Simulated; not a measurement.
# Timings for C4H8Cl: HF and r²SCAN

C4H8Cl (SMILES CCC[CH]Cl) has 13 atoms, and is taken here as neutral and with spin multiplicity 2. A run at the r²SCAN-D4/def2-SVP level (114 basis functions) finished in 11 s, on 2 threads of an Intel Xeon at 2.5 GHz (Skylake/Cascade Lake).

Neighbour distances: C–Cl 1.70 Å, C–C 1.47 to 1.55 Å, C–H 1.07 to 1.09 Å. Single points, run with an electronic-structure code. Settings: unrestricted. Hardware for each run: 2 threads of an Intel Xeon at 2.5 GHz (Skylake/Cascade Lake).

| Method | Basis | Energy (hartree) | Wall time | Notes |
| --- | --- | --- | --- | --- |
| r²SCAN-D4 | def2-SVP (114 functions) | −617.00113 | 11 s | no search from other starts |
| HF | STO-3G (37 functions) | −608.82424 | 2.0 s |  |

No ratio is drawn from the two times, since the runs differ in settings. A busy host probably lengthened the run of HF/STO-3G.

The r²SCAN-D4/def2-SVP run was launched with `dft run input.yaml --threads 2 --pin off --max-ram 4350MiB --events-out events.jsonl --progress --plain --runs-dir runs`.

Each time is the wall time of a single run on a host shared with other jobs, which makes it rough. The times of the program are those of a development build of December 2026. Unless noted, its times include a search for a lower state from other starts. Results belong to these settings; their convergence is not shown here.
